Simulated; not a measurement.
# How long does CCSD(T) take for MgGaH3?

MgGaH3 has 5 atoms, and is taken here as neutral and with spin multiplicity 1. A run at the CCSD(T)/def2-TZVPP level (122 basis functions) took 5.5 s, on 2 threads of an Arm Neoverse V1.

Neighbour distances: Mg–Ga 2.66 Å, Ga–H 1.59 Å, Mg–H 1.71 Å. Single points, run with an electronic-structure code. Settings: def2-TZVPP (122 functions). Hardware for each run: 2 threads of an Arm Neoverse V1.

| Method | Energy (hartree) | Correlation energy (hartree) | HOMO–LUMO gap (eV) | Wall time | Notes |
| --- | --- | --- | --- | --- | --- |
| PBE-D4 | −2126.26766 | – | – | 1.0 s |  |
| r²SCAN-D4 | −2126.64858 | – | – | 2.4 s |  |
| B3LYP-D4 | −2126.77554 | – | – | 1.4 s |  |
| PBE0-D4 | −2126.32893 | – | 4.03 | 1.3 s |  |
| ωB97M-V | −2126.56123 | – | – | 5.5 s |  |
| CCSD(T) | −2125.03735 | −0.47179 | – | 5.5 s | 10 frozen orbitals |

With matching settings and hardware, r²SCAN-D4 took about 2.4 times as long as PBE-D4, ωB97M-V about 5.5 times and CCSD(T) about 5.5 times.

The CCSD(T) run was launched with `dft run in.yaml --threads 2 --pin off --events-out ev --progress --plain --max-ram 4352MiB`.

Each time is the wall time of a single run on a host shared with other jobs, which makes it rough. The program was a development build of December 2026, and later builds may differ in speed. Unless noted, its times include a search for a lower state from other starts. Results belong to these settings; their convergence is not shown here.
